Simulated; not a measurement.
# Timings for AlSiNH4F2: r²SCAN, CCSD(T) and more

AlSiNH4F2 (SMILES [F][AlH][NH][SiH2]F) has 9 atoms, and is taken here as neutral and with spin multiplicity 1. A run at the CCSD(T)/def2-SVP level (98 basis functions) took 3.3 s, on 2 threads of an Intel Xeon 6975P-C (Granite Rapids). Every run below took under ten seconds.

Neighbour distances include: Si–F 1.64 Å, Al–F 1.68 Å, Si–N 1.74 Å, Al–N 1.80 Å. Single points, run with an electronic-structure code. Hardware for each run: 2 threads of an Intel Xeon 6975P-C (Granite Rapids).

| Method | Basis | Energy (hartree) | Correlation energy (hartree) | HOMO–LUMO gap (eV) | Dipole (D) | Wall time | Notes |
| --- | --- | --- | --- | --- | --- | --- | --- |
| PBE0 | def2-TZVPD (239 functions) | −788.61011 | – | 7.83 | 1.28 | 4.5 s | also forces |
| MP2 | def2-TZVPP (233 functions) | −787.77082 | −0.91146 | – | – | 2.6 s | 13 frozen orbitals |
| CCSD(T) | def2-SVP (98 functions) | −787.08389 | −0.74575 | – | – | 3.3 s | 13 frozen orbitals |

No ratio to PBE0/def2-TZVPD is drawn for MP2/def2-TZVPP or CCSD(T)/def2-SVP, since the runs differ in settings.

Another geometry was used too. Neighbour distances include: Si–F 1.61 Å, Al–F 1.65 Å, Si–N 1.74 Å, Al–N 1.80 Å. Single point, computed with an electronic-structure code. Settings: def2-SVP (98 functions); no search from other starts. r²SCAN-D4 took 0.88 s on 2 threads of an Intel Xeon 6975P-C (Granite Rapids). Result: energy −788.41396 hartree, HOMO–LUMO gap 6.11 eV.

The CCSD(T)/def2-SVP run was launched with `dft run input.yaml --threads 2 --pin off --max-ram 4350MiB --events-out events.jsonl --progress --plain --runs-dir runs`.

Times are wall-clock times, each measured once on a host shared with other jobs, which makes it rough. The times of the program are those of a development build of December 2026. Unless noted, its times include a search for a lower state from other starts. Results belong to these settings; their convergence is not shown here.
